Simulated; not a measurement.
# How long does HSE06 take for CdZn7O8?

The system is a crystal of composition CdZn7O8. A run at the HSE06 level (16 atoms, 4×4×4 k mesh) needed 4.9 min, on 8 threads of an Intel Xeon Platinum 8259CL (Cascade Lake).

Starting cell: 16 atoms, space group Cm, edges of 6.233, 6.233 and 6.603 Å, angles of 105.4°, 105.4° and 116°, 12.47 Å³ per atom. Relaxations of cell and atoms, run with an electronic-structure code. Settings: a 4×4×4 k mesh; no spin polarisation. Each one ran with 8 threads of an Intel Xeon 6975P-C (Granite Rapids).
- LDA (plane waves to 420 eV with PAW (an earlier set)): 20 s; relaxed volume 11.81 Å³/atom, gap 0.55 eV
- PBE (plane waves to 420 eV with PAW (an earlier set)): 19 s; relaxed volume 12.83 Å³/atom, gap 0.54 eV
- r²SCAN (plane waves to 500 eV with PAW (an earlier set)): 36 s; relaxed volume 12.31 Å³/atom, gap 0.99 eV

No ratio to PBE is drawn for r²SCAN, since the runs differ in settings.

Another cell: 16 atoms, space group Cm, edges of 6.213, 6.213 and 6.551 Å, angles of 105°, 105.4° and 116.5°, 12.26 Å³ per atom. Single point with forces, stress and bands on a path, run with an electronic-structure code. Settings: plane waves to 420 eV with PAW; a 4×4×4 k mesh; no spin polarisation. HSE06 took 4.9 min on 8 threads of an Intel Xeon Platinum 8259CL (Cascade Lake). Result: gap 2.23 eV, pressure 2.0 GPa, largest force 0.135 eV/Å.

The HSE06 run was launched with `dft run input.yaml --threads 8 --pin off --max-ram 24576MiB --backend cpu --events-out ev --progress --plain --runs-dir out`.

Each time is the wall time of a single run on a host shared with other jobs, which makes it rough. The times of the program are those of a development build of December 2026. Gaps are read on the k mesh, which can miss the band edges. The results hold for the settings shown, and need not be converged.
